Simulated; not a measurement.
# GaPO2: results and run times by method

GaPO2 (SMILES O=P[O][Ga]) has 4 atoms, and is taken here as neutral and with spin multiplicity 3, which need not be its ground state. A run at the r²SCAN-D4/def2-SVP level (78 basis functions) needed 3.3 s, on 1 thread of an Intel Xeon Platinum 8375C (Ice Lake). Every run below took under ten seconds.

Neighbour distances: Ga–O 1.78 Å, P–O 1.50 to 1.65 Å. Single points, run with an electronic-structure code. Settings: unrestricted. Each one ran with 1 thread of an Intel Xeon Platinum 8375C (Ice Lake).

| Method | Basis | Energy (hartree) | Wall time | Notes |
| --- | --- | --- | --- | --- |
| r²SCAN-D4 | def2-SVP (78 functions) | −2416.04811 | 3.3 s | no search from other starts |
| HF | STO-3G (37 functions) | −2385.56099 | 9.3 s |  |

No cost ratio is given, since the runs differ in settings. ⟨S²⟩ of the unrestricted determinant reaches 2.54, against 2.00 for a pure spin state.

The r²SCAN-D4/def2-SVP run was launched with `dft run input.yaml --threads 1 --pin off --max-ram 2610MiB --events-out events.jsonl --progress --plain --runs-dir runs`.

Each time is the wall time of a single run on a shared host, where other jobs can slow it. The times of the program are those of a development build of December 2026. Unless noted, its times include a search for a lower state from other starts. Results belong to these settings; their convergence is not shown here.
